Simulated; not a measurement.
# C8H22N2NiS2: results and run times by method

C8H22N2NiS2 has 35 atoms, and is taken here as neutral and with spin multiplicity 1. A run at the CCSD(T)/def2-SVP level (317 basis functions) needed 40 s, on one NVIDIA H100 GPU and 2 threads of an AMD EPYC 7R13 (Zen 3), building on an earlier run. Every run below took under a minute.

Neighbour distances include: Ni–S 2.19 Å, Ni–N 2.05 Å, C–S 1.83 Å, C–N 1.48 Å. Single points, computed with an electronic-structure code. Settings: no search from other starts. Each run used one NVIDIA H100 GPU and 2 threads of an AMD EPYC 7R13 (Zen 3).

| Method | Basis | Energy (hartree) | Correlation energy (hartree) | HOMO–LUMO gap (eV) | Dipole (D) | Wall time | Notes |
| --- | --- | --- | --- | --- | --- | --- | --- |
| PBE-D4 | def2-TZVP (561 functions) | −2731.45716 | – | 1.52 | 7.06 | 6.5 s | density fitting; started from an earlier run; also forces |
| revPBE-D4 | def2-TZVP (561 functions) | −2732.30965 | – | 1.54 | – | 6.5 s | density fitting; started from an earlier run |
| B97M-V | def2-TZVP (561 functions) | −2732.02475 | – | 2.14 | – | 11 s | density fitting; started from an earlier run |
| r²SCAN-D4 | def2-TZVP (561 functions) | −2732.25456 | – | 1.87 | 7.37 | 8.5 s | density fitting; started from an earlier run; also forces |
| HF | 6-31G (187 functions) | −2726.00477 | – | 10.23 | – | 2.7 s |  |
| B3LYP-D4 | 6-31G (187 functions) | −2732.07381 | – | 3.96 | – | 3.2 s |  |
| LC-ωPBE | def2-TZVP (561 functions) | −2731.85992 | – | 8.62 | – | 6.5 s | density fitting; started from an earlier run |
| PBE0-D4 | def2-TZVP (561 functions) | −2731.54567 | – | 4.07 | – | 7.5 s | density fitting; started from an earlier run |
| MP2 | def2-TZVP (561 functions) | −2729.49118 | −2.82027 | – | – | 10 s | 25 frozen orbitals; started from an earlier run |
| RPA@PBE | def2-TZVP (561 functions) | −2730.93977 | −4.53716 | – | – | 13 s | 25 frozen orbitals; started from an earlier run |
| CCSD(T) | def2-SVP (317 functions) | −2728.20083 | −2.45053 | – | – | 40 s | 25 frozen orbitals; started from an earlier run |

No ratio to PBE-D4/def2-TZVP is drawn for the higher levels, because of different settings or a start from an earlier run.

The CCSD(T)/def2-SVP run was launched with `dft run in.yaml --threads 2 --pin off --events-out ev --progress --plain --max-ram 32768MiB --backend cuda --devices 0, --max-vram 18GiB`.

Each time is the wall time of a single run on a shared host, where other jobs can slow it. Other jobs may have used the GPU too. The times of the program are those of a development build of December 2026. Results belong to these settings; their convergence is not shown here.
